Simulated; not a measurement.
# The cost of calculations on CHNSi2

CHNSi2 (SMILES [C]#[N+][Si]#[SiH]) has 5 atoms, and is taken here with a charge of +1 and with spin multiplicity 2. A run at the r²SCAN-D4/def2-SVP level (69 basis functions) finished in 7.2 s, on 1 thread of an Intel Xeon at 2.5 GHz (Skylake/Cascade Lake).

Neighbour distances: Si–Si 2.25 Å, Si–N 1.76 Å, C–N 1.17 Å, Si–H 1.49 Å. Single points, run with an electronic-structure code. Settings: unrestricted. Each run used 1 thread of an Intel Xeon at 2.5 GHz (Skylake/Cascade Lake).
- r²SCAN-D4 (def2-SVP, 69 functions; no search from other starts): 7.2 s; energy −671.62496 hartree
- HF (STO-3G, 29 functions): 4.5 s; energy −662.62115 hartree

No cost ratio is given, since the runs differ in settings. A busy host probably lengthened the run of HF/STO-3G.

The r²SCAN-D4/def2-SVP run was launched with `dft run input.yaml --threads 1 --pin off --max-ram 2610MiB --events-out events.jsonl --progress --plain --runs-dir runs`.

Each time is the wall time of a single run on a host shared with other jobs, which makes it rough. The times of the program are those of a development build of December 2026. Unless noted, its times include a search for a lower state from other starts. Results belong to these settings; their convergence is not shown here.
